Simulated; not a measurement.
# What HF and r²SCAN cost for CH6BGeLi

CH6BGeLi has 10 atoms, and is taken here as neutral and with spin multiplicity 1. A run at the r²SCAN-D4/def2-SVP level (99 basis functions) took 2.2 s, on 2 threads of an Arm Neoverse V1.

Neighbour distances include: Ge–C 2.14 Å, B–Ge 2.52 Å, Li–Ge 2.44 Å, B–C 1.49 Å. Single points, run with an electronic-structure code. Hardware for each run: 2 threads of an Arm Neoverse V1.

| Method | Basis | Energy (hartree) | Wall time | Notes |
| --- | --- | --- | --- | --- |
| r²SCAN-D4 | def2-SVP (99 functions) | −2150.70564 | 2.2 s | no search from other starts |
| HF | STO-3G (39 functions) | −2124.35005 | 0.20 s |  |

No cost ratio is given, since the runs differ in settings.

The r²SCAN-D4/def2-SVP run was launched with `dft run input.yaml --threads 2 --pin off --max-ram 4350MiB --events-out events.jsonl --progress --plain --runs-dir runs`.

Each time is the wall time of a single run on a shared host, where other jobs can slow it. The times of the program are those of a development build of December 2026. Unless noted, its times include a search for a lower state from other starts. Results belong to these settings; their convergence is not shown here.
